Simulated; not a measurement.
# CH4Al2: results and run times by method

CH4Al2 has 7 atoms, and is taken here as neutral and with spin multiplicity 1. A run at the CCSD(T)/def2-TZVPP level (171 basis functions) finished in 14 s, on 2 threads of an Arm Neoverse V1. Every run below took under a minute.

Neighbour distances: Al–C 1.97 Å, C–H 1.10 Å, H–H 0.76 Å. No bond of normal length joins CH2Al2 and H2, which come within 2.65 Å. Single points, run with an electronic-structure code. Settings: def2-TZVPP (171 functions). Hardware for each run: 2 threads of an Arm Neoverse V1.
- PBE-D4: 1.6 s; energy −524.99075 hartree
- r²SCAN-D4: 3.5 s; energy −525.22472 hartree
- B3LYP-D4: 2.3 s; energy −525.38005 hartree
- PBE0-D4: 2.3 s; energy −525.03697 hartree, HOMO–LUMO gap 3.80 eV
- ωB97M-V: 8.0 s; energy −525.25614 hartree
- CCSD(T) (11 frozen orbitals): 14 s; energy −524.34924 hartree, correlation energy −0.37881 hartree

On like hardware and at like settings, r²SCAN-D4 took about 2.2 times as long as PBE-D4, ωB97M-V about 5.0 times and CCSD(T) about 8.4 times.

The CCSD(T) run was launched with `dft run in.yaml --threads 2 --pin off --events-out ev --progress --plain --max-ram 4352MiB`.

Each time is the wall time of a single run on a shared host, where other jobs can slow it. The times of the program are those of a development build of December 2026. Unless noted, its times include a search for a lower state from other starts. The results hold for the settings shown, and need not be converged.
